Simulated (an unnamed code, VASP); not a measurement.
# How long does r²SCAN take for Sr2ZrO4?

The system is a crystal of composition Sr2ZrO4. A relaxation of cell and atoms at the r²SCAN+rVV10 level (7 atoms, 6×6×6 k mesh) took 3.5 h in VASP, with 1 MPI rank on an Intel Xeon.

Starting cell: 7 atoms, space group I-4, edges of 6.817 Å, angles of 134.8°, 134.8° and 65.9°, 22.46 Å³ per atom. Relaxation of cell and atoms, computed with VASP 6.6.1. Settings: plane waves to 660 eV with PAW (O, Sr_sv, Zr_sv); a 6×6×6 k mesh; no spin polarisation. r²SCAN+rVV10 took 3.5 h with 1 MPI rank on an Intel Xeon. Result: relaxed volume 22.77 Å³/atom, gap 3.46 eV.

The time of r²SCAN+rVV10 includes a first relaxation with PBE, which took 45 min.

Starting cell: 7 atoms, space group I-4, edges of 5.856 Å, angles of 131°, 131° and 71.8°, 16.00 Å³ per atom. Relaxation of cell and atoms, computed with the unnamed code. Settings: plane waves to 420 eV with PAW; a 6×6×6 k mesh; no spin polarisation; PBEsol. Result: relaxed volume 22.46 Å³/atom, gap 3.16 eV.

Each step of the r²SCAN+rVV10 run was launched with `mpirun -np 1 vasp_std > vasp.out`.

Each time is the wall time of a single run on a host shared with other jobs, which makes it rough. Gaps are read on the k mesh, which can miss the band edges. The results hold for the settings shown, and need not be converged.
